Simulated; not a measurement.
# CH8Al2Si: results and run times by method

CH8Al2Si has 12 atoms, and is taken here as neutral and with spin multiplicity 1. A run at the CCSD(T)/def2-SVP level (108 basis functions) needed 3.6 s, on 2 threads of an Intel Xeon 6975P-C (Granite Rapids). Every run below took under ten seconds.

Neighbour distances include: Al–Si 2.45 Å, Al–Al 2.58 Å, Si–C 1.91 Å, Al–C 1.97 Å. Single points, computed with an electronic-structure code. Each run used 2 threads of an Intel Xeon 6975P-C (Granite Rapids).

| Method | Basis | Energy (hartree) | Correlation energy (hartree) | HOMO–LUMO gap (eV) | Dipole (D) | Wall time | Notes |
| --- | --- | --- | --- | --- | --- | --- | --- |
| PBE0 | def2-TZVPD (238 functions) | −816.90542 | – | 5.98 | 0.29 | 6.6 s | also forces |
| MP2 | def2-TZVPP (269 functions) | −815.81280 | −0.48214 | – | – | 5.7 s | 16 frozen orbitals |
| CCSD(T) | def2-SVP (108 functions) | −815.48314 | −0.46808 | – | – | 3.6 s | 16 frozen orbitals |

No ratio to PBE0/def2-TZVPD is drawn for MP2/def2-TZVPP or CCSD(T)/def2-SVP, since the runs differ in settings.

The CCSD(T)/def2-SVP run was launched with `dft run input.yaml --threads 2 --pin off --max-ram 4350MiB --events-out events.jsonl --progress --plain --runs-dir runs`.

Each time is the wall time of a single run on a shared host, where other jobs can slow it. The times of the program are those of a development build of December 2026. Unless noted, its times include a search for a lower state from other starts. Results belong to these settings; their convergence is not shown here.
